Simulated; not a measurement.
# Timings for GaSiH3F: HF and r²SCAN

GaSiH3F has 6 atoms, and is taken here with a charge of +1 and with spin multiplicity 1. A run at the r²SCAN-D4/def2-SVP level (79 basis functions) took 1.2 s, on 2 threads of an Arm Neoverse V2.

Neighbour distances: Ga–Si 2.84 Å, Si–F 1.69 Å, Si–H 1.48 Å. No bond of normal length joins GaSiHF, H and H, which come within 0.81 Å. Single points, run with an electronic-structure code. Hardware for each run: 2 threads of an Arm Neoverse V2.

| Method | Basis | Energy (hartree) | HOMO–LUMO gap (eV) | Wall time | Notes |
| --- | --- | --- | --- | --- | --- |
| r²SCAN-D4 | def2-SVP (79 functions) | −2315.19650 | 2.90 | 1.2 s | no search from other starts |
| HF | STO-3G (35 functions) | −2285.95017 | – | 0.52 s |  |

No cost ratio is given, since the runs differ in settings.

The r²SCAN-D4/def2-SVP run was launched with `dft run input.yaml --threads 2 --pin off --max-ram 4350MiB --events-out events.jsonl --progress --plain --runs-dir runs`.

Each time is the wall time of a single run on a host shared with other jobs, which makes it rough. The program was a development build of December 2026, and later builds may differ in speed. Unless noted, its times include a search for a lower state from other starts. Results belong to these settings; their convergence is not shown here.
